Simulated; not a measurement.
Timings for C5H8N2O: r²SCAN, CCSD(T) and more

C5H8N2O (SMILES CC(O)=NCCC#N) has 16 atoms, and is taken here as neutral and with spin multiplicity 1. A run at the CCSD(T)/def2-SVP level (152 basis functions) finished in 92 s, on 2 threads of an Arm Neoverse V2. Every run below took under five minutes.

Neighbour distances include: C–O 1.35 Å, C–N 1.16 to 1.43 Å, C–C 1.46 to 1.54 Å, O–H 0.97 Å. Single points, run with an electronic-structure code. Each one ran with 2 threads of an Arm Neoverse V2.

Method   Basis                       Energy (hartree)  Correlation energy (hartree)  Wall time  Notes
MP2      def2-TZVPP (360 functions)  −379.34068        −1.44544                      21 s       8 frozen orbitals
CCSD(T)  def2-SVP (152 functions)    −378.73477        −1.27530                      92 s       8 frozen orbitals

No ratio is drawn from the two times, since the runs differ in settings.

Another geometry was used too. Neighbour distances include: C–O 1.36 Å, C–N 1.14 to 1.44 Å, C–C 1.44 to 1.54 Å, O–H 0.97 Å. Single point, computed with an electronic-structure code. Settings: def2-SVP (152 functions); no search from other starts. r²SCAN-D4 took 4.2 s on 2 threads of an Arm Neoverse V2. Result: energy −379.55257 hartree, HOMO–LUMO gap 5.95 eV.

The CCSD(T)/def2-SVP run was launched with:
    dft run input.yaml --threads 2 --pin off --max-ram 5220MiB --events-out events.jsonl --progress --plain --runs-dir runs

Times are wall-clock times, each measured once on a host shared with other jobs, which makes it rough. The program was a development build of December 2026, and later builds may differ in speed. Unless noted, its times include a search for a lower state from other starts. The results hold for the settings shown, and need not be converged.
